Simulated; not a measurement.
# How long does PBE0 take for BPNH?

BPNH (SMILES B#[N+][PH-]) has 4 atoms, and is taken here as neutral and with spin multiplicity 1. A geometry optimisation at the PBE0/def2-TZVP level (105 basis functions) needed 13 s, on 1 thread of an Intel Xeon 6975P-C (Granite Rapids). Every run below took under a minute.

Neighbour distances: P–N 1.62 Å, B–N 1.28 Å, P–H 1.42 Å. Single points, run with an electronic-structure code. Each run used 1 thread of an Intel Xeon at 2.5 GHz (Skylake/Cascade Lake).

| Method | Basis | Energy (hartree) | Wall time | Notes |
| --- | --- | --- | --- | --- |
| r²SCAN-D4 | def2-SVP (51 functions) | −421.18764 | 2.4 s | no search from other starts |
| HF | STO-3G (20 functions) | −415.42999 | 0.45 s |  |

No cost ratio is given, since the runs differ in settings.

Neighbour distances at the start: P–N 1.62 Å, B–N 1.28 Å, P–H 1.42 Å. Geometry optimisation, run with an electronic-structure code. Settings: def2-TZVP (105 functions). PBE0 took 13 s on 1 thread of an Intel Xeon 6975P-C (Granite Rapids). Result: energy −421.25044 hartree, dipole 4.76 D.

The PBE0/def2-TZVP run was launched with `dft run in.yaml --threads 1 --pin off --events-out ev --progress --plain --max-ram 2176MiB`.

Each time is the wall time of a single run on a host shared with other jobs, which makes it rough. The times of the program are those of a development build of December 2026. Unless noted, its times include a search for a lower state from other starts. Results belong to these settings; their convergence is not shown here.
